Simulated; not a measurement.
# What r²SCAN and CCSD(T) cost for CH5AlOSi

CH5AlOSi (SMILES [CH3][Al]1[O][SiH2]1) has 9 atoms, and is taken here as neutral and with spin multiplicity 1. A run at the CCSD(T)/def2-SVP level (89 basis functions) needed 2.6 s, on 2 threads of an Arm Neoverse V1. Every run below took under five minutes.

Neighbour distances include: Al–Si 2.29 Å, Si–O 1.71 Å, Al–O 1.76 Å, Al–C 1.95 Å. Single points, run with an electronic-structure code. Each one ran with 2 threads of an Arm Neoverse V1.

| Method | Basis | Energy (hartree) | Correlation energy (hartree) | Wall time | Notes |
| --- | --- | --- | --- | --- | --- |
| MP2 | def2-TZVPP (216 functions) | −647.20430 | −0.60950 | 3.3 s | 12 frozen orbitals |
| CCSD(T) | def2-SVP (89 functions) | −646.80295 | −0.54327 | 2.6 s | 12 frozen orbitals |

No cost ratio is given, since the runs differ in settings.

Neighbour distances at the start include: Al–Si 2.29 Å, Si–O 1.63 Å, Al–O 1.81 Å, Al–C 1.93 Å. Geometry optimisation, run with an electronic-structure code. Settings: def2-SVP (89 functions). B3LYP-D4 took 84 s on 1 thread of an Intel Xeon at 2.5 GHz (Skylake/Cascade Lake). Result: energy −648.08604 hartree, dipole 2.57 D.

Another geometry was used too. Neighbour distances include: Al–Si 2.33 Å, Si–O 1.74 Å, Al–O 1.73 Å, Al–C 2.00 Å. Single point, computed with an electronic-structure code. Settings: def2-SVP (89 functions); no search from other starts. r²SCAN-D4 took 1.6 s on 2 threads of an Arm Neoverse V1. Result: energy −647.91829 hartree.

The CCSD(T)/def2-SVP run was launched with `dft run input.yaml --threads 2 --pin off --max-ram 4350MiB --events-out events.jsonl --progress --plain --runs-dir runs`.

Each time is the wall time of a single run on a shared host, where other jobs can slow it. The program was a development build of December 2026, and later builds may differ in speed. Unless noted, its times include a search for a lower state from other starts. Results belong to these settings; their convergence is not shown here.
